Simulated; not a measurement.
What r²SCAN and PBE0 cost for Al2H4O

Al2H4O (SMILES [AlH2][O][AlH2]) has 7 atoms, and is taken here as neutral and with spin multiplicity 3, which need not be its ground state. A run at the PBE0/def2-TZVPD level (162 basis functions) needed 9.3 s, on 2 threads of an Arm Neoverse V1. Every run below took under ten seconds.

Neighbour distances: Al–O 1.68 Å, Al–H 1.58 Å. Single point, run with an electronic-structure code. Settings: def2-TZVPD (162 functions); unrestricted. PBE0 took 9.3 s on 2 threads of an Arm Neoverse V1. Result: energy −562.10594 hartree.

Another geometry was used too. Neighbour distances: Al–O 1.69 Å, Al–H 1.53 Å. Single point, run with an electronic-structure code. Settings: def2-SVP (70 functions); unrestricted; no search from other starts. r²SCAN-D4 took 3.3 s on 2 threads of an Arm Neoverse V1. Result: energy −562.06511 hartree.

The PBE0/def2-TZVPD run was launched with:
    dft run input.yaml --threads 2 --pin off --max-ram 4350MiB --events-out events.jsonl --progress --plain --runs-dir runs

Each time is the wall time of a single run on a shared host, where other jobs can slow it. The program was a development build of December 2026, and later builds may differ in speed. Unless noted, its times include a search for a lower state from other starts. The results hold for the settings shown, and need not be converged.
